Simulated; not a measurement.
# Timings for Li4: LDA, RPA@PBE and more

Li4 has 4 atoms, and is taken here with a charge of −1 and with spin multiplicity 2. A run at the RPA@PBE/def2-TZVPD level (68 basis functions) took 1.8 s, on 4 threads of an Intel Xeon 6975P-C (Granite Rapids), building on an earlier run.

Neighbour distances: Li–Li 3.00 to 3.09 Å. Single points, run with an electronic-structure code. Settings: unrestricted. Hardware for each run: 4 threads of an Intel Xeon 6975P-C (Granite Rapids).

| Method | Basis | Energy (hartree) | Correlation energy (hartree) | Wall time | Notes |
| --- | --- | --- | --- | --- | --- |
| LDA | def2-TZVPD (68 functions) | −29.50878 | – | 0.40 s | no search from other starts; started from an earlier run |
| BLYP | def2-TZVPD (68 functions) | −30.03718 | – | 0.65 s | no search from other starts; started from an earlier run |
| B97M-V | def2-TZVPD (68 functions) | −30.15417 | – | 2.0 s | no search from other starts; started from an earlier run |
| r²SCAN | def2-TZVPD (68 functions) | −30.03578 | – | 1.9 s | no search from other starts; started from an earlier run |
| HF | STO-3G (20 functions) | −29.26932 | – | 0.15 s | no search from other starts |
| PBE0 | def2-TZVPD (68 functions) | −29.98549 | – | 2.7 s | started from an earlier run |
| ωB97X-V | def2-TZVPD (68 functions) | −30.02281 | – | 4.4 s | no search from other starts; started from an earlier run |
| B2PLYP | def2-TZVPD (68 functions) | −30.01743 | – | 1.1 s | no frozen orbitals; no search from other starts; started from an earlier run |
| MP2 | def2-TZVPD (68 functions) | −29.92882 | −0.15281 | 0.35 s | no frozen orbitals; no search from other starts; started from an earlier run |
| RPA@PBE | def2-TZVPD (68 functions) | −30.15316 | −0.39829 | 1.8 s | no frozen orbitals; no search from other starts; started from an earlier run |

No ratio to LDA/def2-TZVPD is drawn for the higher levels, because of different settings or a start from an earlier run. The highest filled level lies above zero in at least one run, where the extra charge is then held only by the finite basis. ⟨S²⟩ of the unrestricted determinant reaches 1.82, against 0.75 for a pure spin state.

The RPA@PBE/def2-TZVPD run was launched with `dft run in.yaml --threads 4 --pin off --events-out ev --progress --plain --max-ram 3916MiB`.

Each time is the wall time of a single run on a shared host, where other jobs can slow it. The times of the program are those of a development build of December 2026. Unless noted, its times include a search for a lower state from other starts. Results belong to these settings; their convergence is not shown here.
